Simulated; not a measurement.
The cost of calculations on C3H7NS

C3H7NS (SMILES NC=CCS) has 12 atoms, and is taken here as neutral and with spin multiplicity 1. A run at the CCSD(T)/def2-TZVPP level (264 basis functions) needed 2.9 min, on 4 threads of an Arm Neoverse V2.

Neighbour distances include: C–S 1.83 Å, C–N 1.38 Å, C–C 1.34 to 1.48 Å, S–H 1.34 Å. Single points, computed with an electronic-structure code. Hardware for each run: 4 threads of an Arm Neoverse V2.

Method     Basis                       Energy (hartree)  Correlation energy (hartree)  HOMO–LUMO gap (eV)  Dipole (D)  Wall time  Notes
PBE-D4     def2-TZVPP (264 functions)  −571.14494        –                             4.50                3.05        2.4 s      also forces
r²SCAN-D4  def2-TZVPP (264 functions)  −571.40414        –                             4.95                3.11        4.8 s      also forces
B3LYP-D4   def2-TZVPP (264 functions)  −571.57311        –                             6.10                3.00        4.3 s      also forces
PBE0-D4    def2-TZVPP (264 functions)  −571.19430        –                             6.56                –           2.8 s
ωB97X-V    def2-TZVPP (264 functions)  −571.42007        –                             10.91               –           7.0 s
B2PLYP     def2-TZVPP (264 functions)  −571.25164        –                             –                   –           5.5 s      9 frozen orbitals
MP2        def2-QZVPP (508 functions)  −570.68485        −0.95045                      –                   –           25 s       9 frozen orbitals
CCSD(T)    def2-TZVPP (264 functions)  −570.69152        −0.97670                      –                   –           2.9 min    9 frozen orbitals

On like hardware and at like settings, r²SCAN-D4/def2-TZVPP took about 2.0 times as long as PBE-D4/def2-TZVPP, and B3LYP-D4/def2-TZVPP about 1.8 times. No ratio to PBE-D4/def2-TZVPP is drawn for the other higher levels, since the runs differ in settings.

The CCSD(T)/def2-TZVPP run was launched with:
    dft run in.yaml --threads 4 --pin off --events-out ev --progress --plain --max-ram 10444MiB

Each time is the wall time of a single run on a host shared with other jobs, which makes it rough. The program was a development build of December 2026, and later builds may differ in speed. Unless noted, its times include a search for a lower state from other starts. The results hold for the settings shown, and need not be converged.
